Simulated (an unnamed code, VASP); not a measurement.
# HgH at 2 levels of theory: results, times and hardware

The system is a crystal of composition HgH. A relaxation of cell and atoms at the r²SCAN level (4 atoms, 12×12×8 k mesh) took 15 min in VASP, with 1 MPI rank on an Intel Xeon.

Starting cell: 4 atoms, space group P6_3/mmc, edges of 3.559, 3.559 and 5.196 Å, angles of 90°, 90° and 120°, 14.25 Å³ per atom. Relaxation of cell and atoms, run with VASP 6.6.1. Settings: plane waves to 600 eV with PAW (H, Hg); a 12×12×8 k mesh; no spin polarisation. r²SCAN took 15 min with 1 MPI rank on an Intel Xeon. Result: relaxed volume 14.37 Å³/atom, no gap.

The time of r²SCAN includes a first step with PBE, which took 42 s.

Starting cell: 4 atoms, space group P6_3/mmc, edges of 3.418, 3.418 and 5.632 Å, angles of 90°, 90° and 120°, 14.25 Å³ per atom. Relaxation of cell and atoms, computed with the unnamed code. Further output: fields on a grid. Settings: plane waves to 420 eV with PAW; a 15×15×8 k mesh; no spin polarisation; PBE. Result: relaxed volume 14.69 Å³/atom, no gap.

Each step of the r²SCAN run was launched with `mpirun -np 1 vasp_std > vasp.out`.

Times are wall-clock times, each measured once on a shared host, where other jobs can slow it. Results belong to these settings; their convergence is not shown here.
